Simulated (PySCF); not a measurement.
# The cost of calculations on C6H15P

C6H15P (SMILES CPCC(C)(C)C) has 22 atoms, and is taken here as neutral and with spin multiplicity 1. An NMR calculation at the B3LYP/pcSseg-1 level (201 basis functions) finished in 27 s in PySCF, on 1 thread of an Arm Neoverse V2.

Neighbour distances: C–P 1.85 to 1.87 Å, C–C 1.53 to 1.54 Å, P–H 1.43 Å, C–H 1.10 Å. NMR calculations, computed with PySCF 2.14.0 (with in-house routines). Settings: pcSseg-1 (201 functions); density fitting. Each run used 1 thread of an Arm Neoverse V2.

| Method | Mean C shielding (ppm) | Mean H shielding (ppm) | HOMO–LUMO gap (eV) | Wall time | Notes |
| --- | --- | --- | --- | --- | --- |
| B3LYP | 148.6 | 30.18 | 7.02 | 27 s |  |
| PBE0 | 154.9 | 30.07 | 7.48 | 31 s | also field gradients |

No cost ratio is given, since the runs differ in settings.

Times are wall-clock times, each measured once on a host shared with other jobs, which makes it rough. The results hold for the settings shown, and need not be converged.
